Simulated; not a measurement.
# MgAu: results and run times by method

The system is a crystal of composition MgAu. A relaxation of cell and atoms at the r²SCAN level (4 atoms, 4×6×4 k mesh) finished in 39 s, on 1 thread of a virtual AMD Turin (Zen 5).

Starting cell: 4 atoms, space group Pmma, edges of 4.684, 3.099 and 4.782 Å, angles of 90°, 17.35 Å³ per atom. Relaxations of cell and atoms, run with an electronic-structure code. Settings: a 4×6×4 k mesh; no spin polarisation.
- PBE (plane waves to 420 eV with PAW): 23 s on 1 thread of an Intel Xeon Platinum 8375C (Ice Lake); relaxed volume 18.15 Å³/atom, no gap
- r²SCAN (plane waves to 500 eV with PAW): 39 s on 1 thread of a virtual AMD Turin (Zen 5); relaxed volume 17.58 Å³/atom, no gap

No ratio is drawn from the two times, since the runs differ in hardware and settings.

The r²SCAN run was launched with `dft run input.yaml --threads 1 --pin off --max-ram 3072MiB --backend cpu --events-out ev --progress --plain --runs-dir out`.

Times are wall-clock times, each measured once on a host shared with other jobs, which makes it rough. The program was a development build of December 2026, and later builds may differ in speed. Results belong to these settings; their convergence is not shown here.
